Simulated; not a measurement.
# GaSnGeH3O: results and run times by method

GaSnGeH3O has 7 atoms, and is taken here as neutral and with spin multiplicity 1. A run at the r²SCAN-D4/def2-SVP level (119 basis functions) needed 2.9 s, on 2 threads of an Arm Neoverse V1.

Neighbour distances include: Sn–Ge 2.75 Å, Sn–O 2.23 Å, Ge–O 2.10 Å, Ga–O 1.81 Å. Single points, run with an electronic-structure code. Each one ran with 2 threads of an Arm Neoverse V1.
- r²SCAN-D4 (def2-SVP, 119 functions; no search from other starts; core potential): 2.9 s; energy −4292.63111 hartree
- HF (STO-3G, 71 functions): 6.9 s; energy −9991.33785 hartree

No cost ratio is given, since the runs differ in settings.

The r²SCAN-D4/def2-SVP run was launched with `dft run input.yaml --threads 2 --pin off --max-ram 4350MiB --events-out events.jsonl --progress --plain --runs-dir runs`.

Times are wall-clock times, each measured once on a host shared with other jobs, which makes it rough. The times of the program are those of a development build of December 2026. Unless noted, its times include a search for a lower state from other starts. Results belong to these settings; their convergence is not shown here.
